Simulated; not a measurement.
# What PBE and CCSD(T) cost for InHOCl

InHOCl has 4 atoms, and is taken here with a charge of −1 and with spin multiplicity 1. A run at the CCSD(T)/def2-TZVPPD level (164 basis functions) needed 21 s, on 2 threads of an Arm Neoverse V1. Every run below took under a minute.

Neighbour distances: In–Cl 2.65 Å, O–Cl 1.62 Å, In–H 1.88 Å. Single points, run with an electronic-structure code. Settings: def2-TZVPPD (164 functions); core potential. Hardware for each run: 2 threads of an Arm Neoverse V1.

| Method | Energy (hartree) | Correlation energy (hartree) | HOMO–LUMO gap (eV) | Wall time | Notes |
| --- | --- | --- | --- | --- | --- |
| PBE-D4 | −725.93558 | – | – | 1.9 s |  |
| r²SCAN-D4 | −726.18888 | – | – | 4.0 s |  |
| B3LYP-D4 | −726.28056 | – | – | 3.2 s |  |
| PBE0-D4 | −725.95362 | – | 3.55 | 2.8 s |  |
| ωB97M-V | −726.08415 | – | – | 9.5 s |  |
| CCSD(T) | −724.91562 | −0.77593 | – | 21 s | 10 frozen orbitals |

At the same numerical settings on the same kind of machine, r²SCAN-D4 took about 2.1 times as long as PBE-D4, ωB97M-V about 5.0 times and CCSD(T) about 11 times.

The CCSD(T) run was launched with `dft run in.yaml --threads 2 --pin off --events-out ev --progress --plain --max-ram 4352MiB`.

Each time is the wall time of a single run on a shared host, where other jobs can slow it. The program was a development build of December 2026, and later builds may differ in speed. Unless noted, its times include a search for a lower state from other starts. The results hold for the settings shown, and need not be converged.
